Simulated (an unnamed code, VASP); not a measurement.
# What PBE and r²SCAN cost for ThSb

The system is a crystal of composition ThSb. A run at the r²SCAN level (2 atoms, 10×10×8 k mesh) took 5.8 min in VASP, with 1 MPI rank on an Intel Xeon.

Cell: 2 atoms, space group P-6m2, edges of 4.259, 4.259 and 4.146 Å, angles of 90°, 90° and 120°, 32.56 Å³ per atom. Single points with forces and stress, computed with VASP 6.6.1. Settings: no spin polarisation. Each run used 1 MPI rank on an Intel Xeon.
- PBE (plane waves to 500 eV with PAW (Sb, Th); 6×6×4 mesh; also fields on a grid): 20 s; no gap, pressure 0.2 GPa
- r²SCAN (plane waves to 800 eV with PAW (Sb, Th); 10×10×8 mesh): 5.8 min; no gap, pressure 0.4 GPa

No ratio is drawn from the two times, since the runs differ in settings. The time of r²SCAN includes a first step with PBE, which took 94 s.

Starting cell: 2 atoms, space group P-6m2, edges of 4.336, 4.336 and 4.176 Å, angles of 90°, 90° and 120°, 34.00 Å³ per atom. Relaxation at fixed volume, run with the unnamed code. Further output: fields on a grid. Settings: plane waves to 500 eV with PAW; a 10×10×8 k mesh; no spin polarisation; r²SCAN. Result: no gap.

Each step of the r²SCAN (VASP) run was launched with `mpirun -np 1 vasp_std > vasp.out`.

Each time is the wall time of a single run on a host shared with other jobs, which makes it rough. The unnamed code was a development build of December 2026. Results belong to these settings; their convergence is not shown here.
